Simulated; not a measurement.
# Timings for EuHg3: PBE and r²SCAN

The system is a periodic cell of composition EuHg3. A run at the r²SCAN level (24 atoms, 3×3×3 k mesh) finished in 87 s, on 8 threads of an Intel Xeon 6975P-C (Granite Rapids). Every run below took under five minutes.

Cell: 24 atoms, edges of 8.542, 8.544 and 8.544 Å, angles of 87.5°, 25.91 Å³ per atom. Single point with forces, stress and populations, computed with an electronic-structure code. Settings: plane waves to 500 eV with PAW; a 3×3×3 k mesh; spin-polarised. r²SCAN took 87 s on 8 threads of an Intel Xeon 6975P-C (Granite Rapids). Result: no gap, pressure 0.0 GPa, net moment 43.98 μB.

Another cell: 24 atoms, edges of 8.636, 8.638 and 8.638 Å, angles of 87.3°, 87.2° and 87.2°, 26.76 Å³ per atom. Single point with forces, stress and populations, run with an electronic-structure code. Settings: plane waves to 420 eV with PAW; a 3×3×3 k mesh; spin-polarised. PBE took 1.9 min on 8 threads of an Arm Neoverse V1. Result: no gap, pressure 0.0 GPa, largest force 0.017 eV/Å, net moment 43.22 μB.

The r²SCAN run was launched with `dft run input.yaml --threads 8 --pin off --max-ram 14336MiB --backend cpu --events-out ev --progress --plain --runs-dir out`.

Times are wall-clock times, each measured once on a host shared with other jobs, which makes it rough. The times of the program are those of a development build of December 2026. Some runs may not have reached the lowest state. Results belong to these settings; their convergence is not shown here.
